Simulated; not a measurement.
# The cost of calculations on HfN2H6OCl2

HfN2H6OCl2 has 12 atoms, and is taken here as neutral and with spin multiplicity 1. A geometry optimisation at the PBE0-D4/def2-SVP level (140 basis functions) finished in 1.8 min, on 4 threads of an Arm Neoverse V2. Every run below took under five minutes.

Neighbour distances at the start include: Hf–Cl 2.38 Å, Hf–O 1.91 Å, Hf–N 2.01 to 2.16 Å, Cl–H 1.34 Å. No bond of normal length joins HfN2H5OCl and HCl, which come within 2.25 Å. Geometry optimisation, run with an electronic-structure code. Settings: def2-SVP (140 functions); core potential. PBE0-D4 took 1.8 min on 4 threads of an Arm Neoverse V2. Result: energy −1156.11583 hartree, dipole 6.54 D.

Neighbour distances at the start include: Hf–Cl 2.36 Å, Hf–O 1.91 Å, Hf–N 2.01 to 2.16 Å, Cl–H 1.35 Å. No bond of normal length joins HfN2H5OCl and HCl, which come within 2.23 Å. Geometry optimisation, run with an electronic-structure code. Settings: def2-SVP (140 functions); core potential. LDA took 28 s on 4 threads of an Intel Xeon 6975P-C (Granite Rapids). Result: energy −1152.07102 hartree, dipole 2.14 D.

The PBE0-D4 run was launched with `dft run input.yaml --threads 4 --pin off --max-ram 5120MiB --backend cpu --events-out ev --progress --plain --runs-dir out`.

Each time is the wall time of a single run on a shared host, where other jobs can slow it. The times of the program are those of a development build of December 2026. Unless noted, its times include a search for a lower state from other starts. The results hold for the settings shown, and need not be converged.
